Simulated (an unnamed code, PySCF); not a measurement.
GaHBrF: results and run times by method

GaHBrF (SMILES [F][GaH][Br]) has 4 atoms, and is taken here as neutral and with spin multiplicity 1. A run at the CCSD(T)/cc-pVDZ level (73 basis functions) needed 11 s in the unnamed code, on 1 thread of an Arm Neoverse V2.

Neighbour distances: Ga–Br 2.27 Å, Ga–F 1.75 Å, Ga–H 1.54 Å. Single points, computed with the unnamed code. Settings: cc-pVDZ (73 functions). Each one ran with 1 thread of an Arm Neoverse V2.

Method    Energy (hartree)  Correlation energy (hartree)  HOMO–LUMO gap (eV)  Wall time  Notes
PBE       −4598.70830       –                             5.06                6.6 s
SVWN5     −4592.27865       –                             4.94                4.5 s
r²SCAN    −4599.41873       –                             5.68                14 s
HF        −4595.72606       –                             12.95               3.3 s
B3LYP     −4599.56250       –                             6.59                9.0 s
HSE06     −4598.84044       –                             6.39                6.6 s
PBE0      −4598.84024       –                             7.16                8.7 s
PBE-QIDH  −4598.05783       –                             –                   8.7 s      19 frozen orbitals
MP2       −4596.12193       −0.39587                      –                   3.9 s      19 frozen orbitals
RPA@PBE   −4596.30537       −0.62736                      –                   8.1 s      19 frozen orbitals
CCSD(T)   −4596.14845       −0.42239                      –                   11 s       19 frozen orbitals

On like hardware and at like settings, r²SCAN took about 2.2 times as long as PBE, and PBE0 about 1.3 times. No ratio to PBE is drawn for some of the others, because of different settings or possibly different loads on the hosts. MP2 gives 94 % of the correlation energy of CCSD(T).

The geometry is the same as above. Single points, computed with PySCF 2.14.0.

Method  Basis                      Energy (hartree)  Correlation energy (hartree)  HOMO–LUMO gap (eV)  Dipole (D)  Notes
TPSS    6-31G** (83 functions)     −4598.85980       –                             5.31                1.78        also forces
HF      def2-SVP (83 functions)    −4595.14170       –                             12.98               2.28        also forces
PBE0    def2-SVP (83 functions)    −4598.26076       –                             7.16                1.98        also forces
B2PLYP  def2-TZVP (133 functions)  −4598.79528       –                             –                   –           19 frozen orbitals
MP2     ANO-RCC-MB (42 functions)  −4646.82010       −0.04878                      –                   –           sfX2C; density fitting with def2-universal-jkfit

The CCSD(T)/cc-pVDZ run was launched with:
    dft run input.yaml --threads 1 --pin off --max-ram 2610MiB --events-out events.jsonl --progress --plain --runs-dir runs

Each time is the wall time of a single run on a shared host, where other jobs can slow it. The times of the unnamed code are those of a development build of December 2026. Unless noted, its times include a search for a lower state from other starts. Results belong to these settings; their convergence is not shown here.
